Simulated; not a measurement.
Timings for C2HSe: PBE, CCSD(T) and more

C2HSe (SMILES [CH+]=C=[Se]) has 4 atoms, and is taken here with a charge of +1 and with spin multiplicity 1. A run at the CCSD(T)/def2-TZVPP level (124 basis functions) needed 61 s, on 2 threads of an Arm Neoverse V1. Every run below took under five minutes.

Neighbour distances: C–Se 1.71 Å, C–C 1.24 Å, C–H 1.08 Å. Single points, run with an electronic-structure code. Settings: def2-TZVPP (124 functions). Each one ran with 2 threads of an Arm Neoverse V1.

Method     Energy (hartree)  Correlation energy (hartree)  HOMO–LUMO gap (eV)  Wall time  Notes
PBE-D4     −2477.48138       –                             –                   7.5 s
r²SCAN-D4  −2477.87111       –                             –                   49 s
B3LYP-D4   −2477.97469       –                             –                   26 s
PBE0-D4    −2477.54913       –                             1.40                9.5 s
ωB97M-V    −2477.76850       –                             –                   1.9 min
CCSD(T)    −2476.32955       −0.57727                      –                   61 s       11 frozen orbitals

With matching settings and hardware, r²SCAN-D4 took about 6.5 times as long as PBE-D4, ωB97M-V about 15 times and CCSD(T) about 8.0 times.

The CCSD(T) run was launched with:
    dft run in.yaml --threads 2 --pin off --events-out ev --progress --plain --max-ram 4352MiB

Each time is the wall time of a single run on a shared host, where other jobs can slow it. The program was a development build of December 2026, and later builds may differ in speed. Unless noted, its times include a search for a lower state from other starts. Results belong to these settings; their convergence is not shown here.
